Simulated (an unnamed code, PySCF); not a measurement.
# C5H6N2: results and run times by method

C5H6N2 (SMILES N#CCCCC#N) has 13 atoms, and is taken here as neutral and with spin multiplicity 1. A run at the CCSD(T)/def2-SVP level (128 basis functions) needed 28 s in the unnamed code, on 2 threads of an Arm Neoverse V2.

Neighbour distances: C–N 1.15 Å, C–C 1.45 to 1.53 Å, C–H 1.09 Å. Single points, run with the unnamed code. Settings: def2-TZVPP. Each one ran with 4 threads of an Intel Xeon Platinum 8488C (Sapphire Rapids).

| Method | Energy (hartree) | Wall time | Notes |
| --- | --- | --- | --- |
| LDA | −301.03713 | 1.3 s |  |
| PBE-D4 | −303.35834 | 1.9 s |  |
| r²SCAN-D4 | −303.55590 | 2.9 s |  |
| B3LYP-D4 | −303.75670 | 2.6 s |  |
| PBE0-D4 | −303.37535 | 2.6 s |  |
| ωB97M-V | −303.62375 | 6.3 s |  |
| B2PLYP | −303.48647 | 6.7 s | 7 frozen orbitals |

With matching settings and hardware, r²SCAN-D4 took about 1.5 times as long as PBE-D4, ωB97M-V about 3.3 times and B2PLYP about 3.4 times.

Another geometry was used too. Neighbour distances: C–N 1.17 Å, C–C 1.46 to 1.54 Å, C–H 1.11 Å. Single points, computed with the unnamed code. Each one ran with 2 threads of an Arm Neoverse V2.

| Method | Basis | Energy (hartree) | Correlation energy (hartree) | Wall time | Notes |
| --- | --- | --- | --- | --- | --- |
| MP2 | def2-TZVPP | −303.01806 | −1.18861 | 10 s | 7 frozen orbitals |
| CCSD(T) | def2-SVP (128 functions) | −302.55218 | −1.06507 | 28 s | 7 frozen orbitals |

No cost ratio is given, since the runs differ in settings.

Another geometry was used too. Neighbour distances: C–N 1.14 Å, C–C 1.44 to 1.54 Å, C–H 1.09 Å. NMR calculations, computed with PySCF 2.14.0 (with in-house routines). Settings: density fitting. Each run used 1 thread of an Arm Neoverse V1.

| Method | Basis | Mean C shielding (ppm) | Mean H shielding (ppm) | HOMO–LUMO gap (eV) | Notes |
| --- | --- | --- | --- | --- | --- |
| KT3 | Sadlej pVTZ (222 functions) | 144.6 | 29.42 | 6.96 |  |
| PBE0 | pcSseg-1 (149 functions) | 125.7 | 29.36 | 9.79 | also field gradients |

The CCSD(T)/def2-SVP run was launched with `dft run input.yaml --threads 2 --pin off --max-ram 5220MiB --events-out events.jsonl --progress --plain --runs-dir runs`.

Times are wall-clock times, each measured once on a host shared with other jobs, which makes it rough. The unnamed code was a development build of December 2026, and later builds may differ in speed. Unless noted, its times include a search for a lower state from other starts. Results belong to these settings; their convergence is not shown here.
